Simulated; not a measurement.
# BSiH5O at 2 levels of theory: results, times and hardware

BSiH5O has 8 atoms, and is taken here with a charge of +1 and with spin multiplicity 2. A run at the r²SCAN-D4/def2-SVP level (71 basis functions) needed 1.4 s, on 1 thread of an Intel Xeon 6975P-C (Granite Rapids). Every run below took under ten seconds.

Neighbour distances: Si–O 1.67 Å, B–O 1.24 Å, Si–H 1.44 Å, B–H 1.15 Å. No bond of normal length joins BSiH3O, H and H, which come within 0.85 Å. Single points, computed with an electronic-structure code. Settings: unrestricted. Each run used 1 thread of an Intel Xeon 6975P-C (Granite Rapids).

| Method | Basis | Energy (hartree) | Wall time | Notes |
| --- | --- | --- | --- | --- |
| r²SCAN-D4 | def2-SVP (71 functions) | −391.97239 | 1.4 s | no search from other starts |
| HF | STO-3G (24 functions) | −386.47134 | 0.10 s |  |

No cost ratio is given, since the runs differ in settings.

The r²SCAN-D4/def2-SVP run was launched with `dft run input.yaml --threads 1 --pin off --max-ram 2610MiB --events-out events.jsonl --progress --plain --runs-dir runs`.

Times are wall-clock times, each measured once on a host shared with other jobs, which makes it rough. The program was a development build of December 2026, and later builds may differ in speed. Unless noted, its times include a search for a lower state from other starts. The results hold for the settings shown, and need not be converged.
